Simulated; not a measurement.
# CH6AlCuN at 4 levels of theory: results, times and hardware

CH6AlCuN (SMILES [CH3][Al]([NH3+])[Cu]) has 10 atoms, and is taken here with a charge of +1 and with spin multiplicity 1. A run at the CCSD(T)/def2-SVP level (107 basis functions) took 15 s, on 2 threads of an Intel Xeon Platinum 8259CL (Cascade Lake). Every run below took under a minute.

Neighbour distances include: Cu–Al 2.25 Å, Al–N 2.06 Å, Al–C 1.94 Å, N–H 1.03 Å. Single points, computed with an electronic-structure code. Hardware for each run: 2 threads of an Intel Xeon Platinum 8259CL (Cascade Lake).

| Method | Basis | Energy (hartree) | Correlation energy (hartree) | HOMO–LUMO gap (eV) | Wall time | Notes |
| --- | --- | --- | --- | --- | --- | --- |
| PBE0 | def2-TZVPD (219 functions) | −1978.81774 | – | 5.08 | 9.9 s | also forces |
| MP2 | def2-TZVPP (252 functions) | −1977.88230 | −1.33132 | – | 7.8 s | 12 frozen orbitals |
| CCSD(T) | def2-SVP (107 functions) | −1976.92065 | −0.79348 | – | 15 s | 12 frozen orbitals |

No ratio to PBE0/def2-TZVPD is drawn for MP2/def2-TZVPP or CCSD(T)/def2-SVP, since the runs differ in settings.

Another geometry was used too. Neighbour distances include: Cu–Al 2.34 Å, Al–N 2.10 Å, Al–C 1.97 Å, N–H 1.02 Å. Single point, computed with an electronic-structure code. Settings: def2-SVP (107 functions); no search from other starts. r²SCAN-D4 took 2.2 s on 2 threads of an Intel Xeon Platinum 8259CL (Cascade Lake). Result: energy −1978.74931 hartree, HOMO–LUMO gap 3.35 eV.

The CCSD(T)/def2-SVP run was launched with `dft run input.yaml --threads 2 --pin off --max-ram 4350MiB --events-out events.jsonl --progress --plain --runs-dir runs`.

Each time is the wall time of a single run on a shared host, where other jobs can slow it. The program was a development build of December 2026, and later builds may differ in speed. Unless noted, its times include a search for a lower state from other starts. Results belong to these settings; their convergence is not shown here.
